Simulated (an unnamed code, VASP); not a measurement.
# How long does r²SCAN take for BAs?

The system is a wire of composition BAs. A relaxation of the atoms and part of the cell at the r²SCAN level (2 atoms, 1×1×32 k mesh) needed 12 min in the unnamed code, on 2 threads of an Intel Xeon at 2.5 GHz (Skylake/Cascade Lake).

Starting cell: 2 atoms, edges of 10.700, 9.300 and 1.976 Å, angles of 90°. Relaxation of the atoms and part of the cell, computed with the unnamed code. Further output: populations and fields on a grid. Settings: plane waves to 500 eV with PAW; a 1×1×32 k mesh; spin-polarised. r²SCAN took 12 min on 2 threads of an Intel Xeon at 2.5 GHz (Skylake/Cascade Lake). Result: no gap, net moment 0.25 μB.

Another structure of this composition: 2 atoms, edges of 9.000, 9.300 and 3.748 Å, angles of 90°. Single point with forces, stress, populations and fields on a grid, computed with VASP 6.6.1. Settings: plane waves to 520 eV with PAW (As, B); a 1×1×17 k mesh; spin-polarised; PBE, with 1 MPI rank on an Intel Xeon 6975P-C (Granite Rapids). Result: gap 0.71 eV.

The r²SCAN run was launched with `dft run input.yaml --threads 2 --pin off --max-ram 5120MiB --backend cpu --events-out ev --progress --plain --runs-dir out`.

Times are wall-clock times, each measured once on a shared host, where other jobs can slow it. The unnamed code was a development build of December 2026, and later builds may differ in speed. With spin, its times can include a search for a lower state. Gaps lie between the cell's highest filled and lowest empty level on the k mesh. The 1×1×32 mesh is coarse, and a denser one would cost more. Some runs may not have reached the lowest state. The results hold for the settings shown, and need not be converged.
